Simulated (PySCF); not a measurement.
# CH10BO2PSi at 3 levels of theory: results, times and hardware

CH10BO2PSi (SMILES CO[SiH2]O[BH2-][PH3+]) has 16 atoms, and is taken here as neutral and with spin multiplicity 1. An NMR calculation at the PBE0/IGLO-II level (218 basis functions) finished in 19 s in PySCF, on 1 thread of an Arm Neoverse V2. Every run below took under a minute.

Neighbour distances include: Si–O 1.61 to 1.62 Å, B–P 1.97 Å, C–O 1.39 Å, B–O 1.45 Å. NMR calculations, computed with PySCF 2.14.0 (with in-house routines). Settings: density fitting. Each one ran with 1 thread of an Arm Neoverse V2.

| Method | Basis | Mean C shielding (ppm) | Mean H shielding (ppm) | HOMO–LUMO gap (eV) | Wall time | Notes |
| --- | --- | --- | --- | --- | --- | --- |
| B97-2 | 6-311G** (184 functions) | 138.2 | 28.16 | 7.47 | 16 s |  |
| BHandHLYP | 6-311+G(2d,p) (238 functions) | 138.5 | 28.30 | 8.97 | 26 s | also field gradients |
| PBE0 | IGLO-II (218 functions) | 136.9 | 28.02 | 7.92 | 19 s |  |

No ratio to B97-2/6-311G** is drawn for BHandHLYP/6-311+G(2d,p) or PBE0/IGLO-II, since the runs differ in settings.

Each time is the wall time of a single run on a shared host, where other jobs can slow it. The results hold for the settings shown, and need not be converged.
